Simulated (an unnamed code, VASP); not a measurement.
# The cost of calculations on Li2Se

The system is a crystal of composition Li2Se. A run at the G₀W₀@PBE level (3 atoms, 6×6×6 k mesh) finished in 39 s in the unnamed code, on one NVIDIA H100 GPU and 2 threads of an AMD EPYC 7R13 (Zen 3).

Cell: 3 atoms, space group Fm-3m, edges of 4.233 Å, angles of 60°, 17.88 Å³ per atom. Single points, computed with the unnamed code. Settings: no spin polarisation.

| Method | Basis | k mesh | Gap (eV) | Pressure (GPa) | Wall time | Hardware | Notes |
| --- | --- | --- | --- | --- | --- | --- | --- |
| PBE | PAW, 420 eV | 6×6×6 | 2.97 | 0.3 | 0.75 s | 4 threads, Arm Neoverse N1 | also forces and stress |
| r²SCAN | PAW, 500 eV | 6×6×6 | 3.48 | 0.0 | 2.2 s | 4 threads, Arm Neoverse N1 | also forces, stress and fields on a grid |
| HF | PAW, 420 eV | 6×6×6 | 9.54 | 2.5 | 85 s | 1 × NVIDIA H100 + 2 threads, AMD EPYC 7R13 (Zen 3) | also forces, stress and bands on a path |
| HSE06 | PAW, 420 eV | 6×6×6 | 3.82 | −0.3 | 66 s | 2 threads, Arm Neoverse V1 | also forces, stress and bands on a path |
| PBE0 | PAW, 420 eV | 6×6×6 | 4.48 | −0.3 | 80 s | 1 × NVIDIA H100 + 2 threads, AMD EPYC 7R13 (Zen 3) | also forces, stress and bands on a path |
| G₀W₀@HSE06 | PAW, 420 eV | 6×6×6 | 4.94 | – | 2.0 min | 1 × NVIDIA H100 + 2 threads, AMD EPYC 7R13 (Zen 3) | 397 empty bands; screening to 220 eV; contour deformation |
| G₀W₀@LDA | PAW, 420 eV | 4×4×4 | 4.32 | – | 8.8 s | 4 threads, Arm Neoverse V2 | 201 empty bands; screening to 140 eV; contour deformation |
| G₀W₀@PBE | PAW, 420 eV | 6×6×6 | 4.57 | – | 39 s | 1 × NVIDIA H100 + 2 threads, AMD EPYC 7R13 (Zen 3) | 730 empty bands; screening to 300 eV; contour deformation |

No ratio to PBE is drawn for the higher levels, since the runs differ in hardware or settings. From PBE to HSE06 the gap goes from 2.97 to 3.82 eV. The 4.94 eV of G₀W₀@HSE06 is a quasiparticle gap; its starting point has 3.82 eV.

Another cell: 3 atoms, space group Fm-3m, edges of 4.246 Å, angles of 60°, 18.05 Å³ per atom. Single points, computed with VASP 6.6.1. Settings: no spin polarisation.

| Method | Basis | k mesh | Gap (eV) | Pressure (GPa) | Hardware | Notes |
| --- | --- | --- | --- | --- | --- | --- |
| PBE | PAW (Li_sv, Se), 750 eV | 4×4×4 | 2.97 | 0.0 | 1 MPI rank, Intel Xeon Platinum 8559C (Emerald Rapids) | also fields on a grid |
| r²SCAN | PAW (Li_sv, Se), 830 eV | 6×6×6 | 3.46 | −0.5 | 1 MPI rank, Intel Xeon 6975P-C (Granite Rapids) | also fields on a grid |
| HF | PAW (Li_sv, Se), 520 eV | 4×4×4 | 9.67 | – | 1 MPI rank, Intel Xeon Platinum 8259CL (Cascade Lake) | PRECFOCK = Fast; also bands on a path |
| PBE0 | PAW (Li_sv, Se), 520 eV | 4×4×4 | 4.52 | – | 1 MPI rank, Intel Xeon Platinum 8559C (Emerald Rapids) | PRECFOCK = Fast; also bands on a path |
| G₀W₀@PBE | PAW (Li_GW, Se_GW), 300 eV | 4×4×4 | 4.49 | – | 4 MPI ranks, Intel Xeon 6975P-C (Granite Rapids) | 152 bands; screening to 130 eV; PRECFOCK = Fast |

The 4.49 eV of G₀W₀@PBE is a quasiparticle gap; its starting point has 2.97 eV. r²SCAN, HF and PBE0 include a first step with PBE.

Starting cell: 3 atoms, space group Fm-3m, edges of 4.233 Å, angles of 60°, 17.88 Å³ per atom. Relaxation of cell and atoms, run with VASP 6.6.1. Settings: plane waves to 750 eV with PAW (Li_sv, Se); a 4×4×4 k mesh; no spin polarisation; HSE06 with 1 MPI rank on an Intel Xeon Platinum 8259CL (Cascade Lake). Result: relaxed volume 17.67 Å³/atom, gap 3.82 eV.

HSE06 includes a first relaxation with PBE.

Starting cell: 3 atoms, space group Fm-3m, edges of 4.246 Å, angles of 60°, 18.05 Å³ per atom. Relaxations of cell and atoms, computed with VASP 6.6.1. Settings: an 8×8×8 k mesh; no spin polarisation.

| Method | Basis | Relaxed volume (Å³/atom) | Gap (eV) | Hardware |
| --- | --- | --- | --- | --- |
| PBE-D4 | PAW (Li_sv, Se), 600 eV | 17.40 | 2.94 | 1 MPI rank, Intel Xeon 6975P-C (Granite Rapids) |
| r²SCAN | PAW (Li_sv, Se), 830 eV | 17.81 | 3.45 | 1 MPI rank, Intel Xeon Platinum 8488C (Sapphire Rapids) |

r²SCAN includes a first relaxation with PBE.

Each step of the r²SCAN (VASP, relaxation) run was launched with `mpirun -np 1 vasp_std > vasp.out`.

Times are wall-clock times, each measured once on a shared host, where other jobs can slow it. Other jobs may have used the GPU too. The times of the unnamed code are those of a development build of December 2026. Gaps are read on the k mesh, which can miss the band edges. The results hold for the settings shown, and need not be converged.
